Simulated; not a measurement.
# What PBE and RPA@PBE cost for C32H12ClCoF4N8

C32H12ClCoF4N8 has 58 atoms, and is taken here as neutral and with spin multiplicity 1. A run at the RPA@PBE/def2-SVP level (725 basis functions) finished in 62 s, on one NVIDIA H100 GPU and 4 threads of an AMD EPYC 7R13 (Zen 3), building on an earlier run.

Neighbour distances include: Co–Cl 2.17 Å, Co–N 1.92 Å, C–F 1.34 Å, C–N 1.32 to 1.39 Å. Single points, computed with an electronic-structure code. Settings: no search from other starts; started from an earlier run. Each one ran with one NVIDIA H100 GPU and 4 threads of an AMD EPYC 7R13 (Zen 3).

| Method | Basis | Energy (hartree) | Correlation energy (hartree) | HOMO–LUMO gap (eV) | Dipole (D) | Wall time | Notes |
| --- | --- | --- | --- | --- | --- | --- | --- |
| PBE-D4 | def2-TZVP (1518 functions) | −3905.37754 | – | 0.44 | – | 51 s | density fitting |
| r²SCAN-D4 | def2-SVP (725 functions) | −3904.34364 | – | 0.72 | 2.38 | 29 s | density fitting; also forces |
| HF | def2-SVP (725 functions) | −3891.13835 | – | 4.90 | – | 51 s | density fitting |
| PBE0-D4 | def2-TZVP (1518 functions) | −3905.39637 | – | 1.99 | – | 46 s | density fitting |
| MP2 | def2-SVP (725 functions) | −3897.80197 | −6.66204 | – | – | 95 s | 54 frozen orbitals |
| RPA@PBE | def2-SVP (725 functions) | −3900.63681 | −10.01218 | – | – | 62 s | 54 frozen orbitals |

No ratio to PBE-D4/def2-TZVP is drawn for the higher levels, because of different settings or a start from an earlier run. A busy host probably lengthened these runs.

The RPA@PBE/def2-SVP run was launched with `dft run in.yaml --threads 4 --pin off --events-out ev --progress --plain --max-ram 66560MiB --backend cuda --devices 0, --max-vram 37GiB`.

Each time is the wall time of a single run on a shared host, where other jobs can slow it. Other jobs may have used the GPU too. The program was a development build of December 2026, and later builds may differ in speed. The results hold for the settings shown, and need not be converged.
